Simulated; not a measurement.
# Ti2Se4 at 2 levels of theory: results, times and hardware

Ti2Se4 has 6 atoms, and is taken here as neutral and with spin multiplicity 3, which need not be its ground state. A geometry optimisation at the PBE0-D4/def2-SVP level (190 basis functions) took 3.1 min, on 4 threads of an Intel Xeon Platinum 8488C (Sapphire Rapids).

Neighbour distances at the start: Se–Se 2.42 Å, Ti–Se 2.37 to 2.78 Å, Ti–Ti 2.39 Å. Geometry optimisation, run with an electronic-structure code. Settings: def2-SVP (190 functions); unrestricted; no search from other starts. PBE0-D4 took 3.1 min on 4 threads of an Intel Xeon Platinum 8488C (Sapphire Rapids). Result: energy −11302.46258 hartree, dipole 2.49 D.

The geometry is the same as at the start above. Single point, run with an electronic-structure code. Settings: 6-31G (162 functions); unrestricted. HSE06 took 67 s on 4 threads of an Intel Xeon Platinum 8488C (Sapphire Rapids). Result: energy −11302.23516 hartree.

The PBE0-D4/def2-SVP run was launched with `dft run in.yaml --threads 4 --pin off --events-out ev --progress --plain --max-ram 8704MiB`.

Times are wall-clock times, each measured once on a shared host, where other jobs can slow it. The program was a development build of December 2026, and later builds may differ in speed. Unless noted, its times include a search for a lower state from other starts. Results belong to these settings; their convergence is not shown here.
